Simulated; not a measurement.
# What HF and r²SCAN cost for C6H7Cl

C6H7Cl (SMILES CC#CC(Cl)=CC) has 14 atoms, and is taken here as neutral and with spin multiplicity 1. A run at the r²SCAN-D4/def2-SVP level (137 basis functions) finished in 1.6 s, on 4 threads of an Arm Neoverse V1. Every run below took under ten seconds.

Neighbour distances: C–Cl 1.75 Å, C–C 1.20 to 1.49 Å, C–H 1.08 to 1.09 Å. Single points, run with an electronic-structure code. Each run used 4 threads of an Arm Neoverse V1.

| Method | Basis | Energy (hartree) | Wall time | Notes |
| --- | --- | --- | --- | --- |
| r²SCAN-D4 | def2-SVP (137 functions) | −692.48499 | 1.6 s | no search from other starts |
| HF | STO-3G (46 functions) | −682.98085 | 0.18 s |  |

No ratio is drawn from the two times, since the runs differ in settings.

The r²SCAN-D4/def2-SVP run was launched with `dft run input.yaml --threads 4 --pin off --max-ram 7830MiB --events-out events.jsonl --progress --plain --runs-dir runs`.

Times are wall-clock times, each measured once on a shared host, where other jobs can slow it. The times of the program are those of a development build of December 2026. Unless noted, its times include a search for a lower state from other starts. The results hold for the settings shown, and need not be converged.
